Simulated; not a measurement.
What HF and r²SCAN cost for C2H9GeO2

C2H9GeO2 (SMILES CC(O)[OH+][GeH3]) has 14 atoms, and is taken here with a charge of +1 and with spin multiplicity 1. A run at the r²SCAN-D4/def2-SVP level (133 basis functions) needed 4.8 s, on 2 threads of an Intel Xeon at 2.5 GHz (Skylake/Cascade Lake). Every run below took under ten seconds.

Neighbour distances include: Ge–O 2.09 Å, C–O 1.39 to 1.46 Å, C–C 1.51 Å, Ge–H 1.49 to 1.50 Å. Single points, computed with an electronic-structure code. Each run used 2 threads of an Intel Xeon at 2.5 GHz (Skylake/Cascade Lake).

Method     Basis                     Energy (hartree)  Wall time  Notes
r²SCAN-D4  def2-SVP (133 functions)  −2308.24555       4.8 s      no search from other starts
HF         STO-3G (47 functions)     −2279.35357       0.80 s

No cost ratio is given, since the runs differ in settings.

The r²SCAN-D4/def2-SVP run was launched with:
    dft run input.yaml --threads 2 --pin off --max-ram 4350MiB --events-out events.jsonl --progress --plain --runs-dir runs

Times are wall-clock times, each measured once on a host shared with other jobs, which makes it rough. The times of the program are those of a development build of December 2026. Unless noted, its times include a search for a lower state from other starts. Results belong to these settings; their convergence is not shown here.
